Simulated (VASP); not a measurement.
What PBE and r²SCAN cost for Cs2As2OF10

The system is a periodic cell of composition Cs2As2OF10. A run at the r²SCAN level (30 atoms, 4×2×3 k mesh) needed 7.1 min in VASP, on one NVIDIA H100 GPU and 4 MPI ranks on an AMD EPYC 7R13 (Zen 3). Every run below took under ten minutes.

Cell: 30 atoms, space group P2_1/m, edges of 5.705, 10.927 and 9.391 Å, angles of 90°, 105.3° and 90°, 18.82 Å³ per atom. Single points with forces, stress and field gradients, run with VASP 6.6.1. Settings: a 4×2×3 k mesh; no spin polarisation.

Method  Basis                          Gap (eV)  Pressure (GPa)  Largest force (eV/Å)  Wall time  Hardware
PBE     PAW (As, Cs_sv, F, O), 520 eV  3.93      0.1             0.042                 3.7 min    1 × NVIDIA H100 + 1 MPI rank, AMD EPYC 7R13 (Zen 3)
r²SCAN  PAW (As, Cs_sv, F, O), 580 eV  4.60      −4.1            0.782                 7.1 min    1 × NVIDIA H100 + 4 MPI ranks, AMD EPYC 7R13 (Zen 3)

No cost ratio is given, since the runs differ in hardware and settings. The time of r²SCAN includes a first step with PBE, which took 2.9 min. A busy host probably lengthened the run of r²SCAN.

Each step of the r²SCAN run was launched with:
    mpirun -np 4 vasp_std > vasp.out

Each time is the wall time of a single run on a host shared with other jobs, which makes it rough. Other jobs may have used the GPU too. Gaps are read on the k mesh, which can miss the band edges. The results hold for the settings shown, and need not be converged.
